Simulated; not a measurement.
# Timings for C2H3AlB: PBE, CCSD(T) and more

C2H3AlB has 7 atoms, and is taken here with a charge of −1 and with spin multiplicity 1. A run at the CCSD(T)/def2-TZVPPD level (210 basis functions) took 62 s, on 2 threads of an Arm Neoverse V2. Every run below took under five minutes.

Neighbour distances include: Al–C 1.87 to 2.21 Å, Al–B 2.10 Å, C–C 1.44 Å, B–C 1.50 Å. Single points, run with an electronic-structure code. Settings: def2-TZVPPD (210 functions). Each run used 2 threads of an Arm Neoverse V2.
- PBE-D4: 2.6 s; energy −344.94988 hartree
- r²SCAN-D4: 6.0 s; energy −345.13148 hartree
- B3LYP-D4: 4.1 s; energy −345.25813 hartree
- PBE0-D4: 3.8 s; energy −344.97595 hartree, HOMO–LUMO gap 3.00 eV
- ωB97M-V: 14 s; energy −345.15164 hartree
- CCSD(T) (8 frozen orbitals): 62 s; energy −344.53965 hartree, correlation energy −0.57840 hartree

On like hardware and at like settings, r²SCAN-D4 took about 2.3 times as long as PBE-D4, ωB97M-V about 5.2 times and CCSD(T) about 24 times. The highest filled level lies above zero in at least one run, where the extra charge is then held only by the finite basis.

The CCSD(T) run was launched with `dft run in.yaml --threads 2 --pin off --events-out ev --progress --plain --max-ram 4352MiB`.

Each time is the wall time of a single run on a shared host, where other jobs can slow it. The times of the program are those of a development build of December 2026. Unless noted, its times include a search for a lower state from other starts. Results belong to these settings; their convergence is not shown here.
